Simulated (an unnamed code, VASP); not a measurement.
# The cost of calculations on MoN

The system is a crystal of composition MoN. A relaxation of cell and atoms at the r²SCAN level (2 atoms, 8×8×8 k mesh) took 7.4 s in the unnamed code, on 1 thread of an Arm Neoverse V1.

Starting cell: 2 atoms, space group Fm-3m, edges of 2.971 Å, angles of 60°, 9.27 Å³ per atom. Relaxation of cell and atoms, run with the unnamed code. Settings: plane waves to 500 eV with PAW; an 8×8×8 k mesh; no spin polarisation. r²SCAN took 7.4 s on 1 thread of an Arm Neoverse V1. Result: relaxed volume 10.11 Å³/atom, no gap.

Another cell: 2 atoms, space group Fm-3m, edges of 3.035 Å, angles of 60°, 9.88 Å³ per atom. Single point with fields on a grid, run with VASP 6.6.1. Settings: plane waves to 520 eV with PAW (Mo_sv, N); a 16×16×16 k mesh; no spin polarisation; PBEsol. Result: no gap, pressure 0.5 GPa.

The r²SCAN run was launched with `dft run input.yaml --threads 1 --pin off --max-ram 2560MiB --backend cpu --events-out ev --progress --plain --runs-dir out`.

Times are wall-clock times, each measured once on a shared host, where other jobs can slow it. The unnamed code was a development build of December 2026, and later builds may differ in speed. Results belong to these settings; their convergence is not shown here.
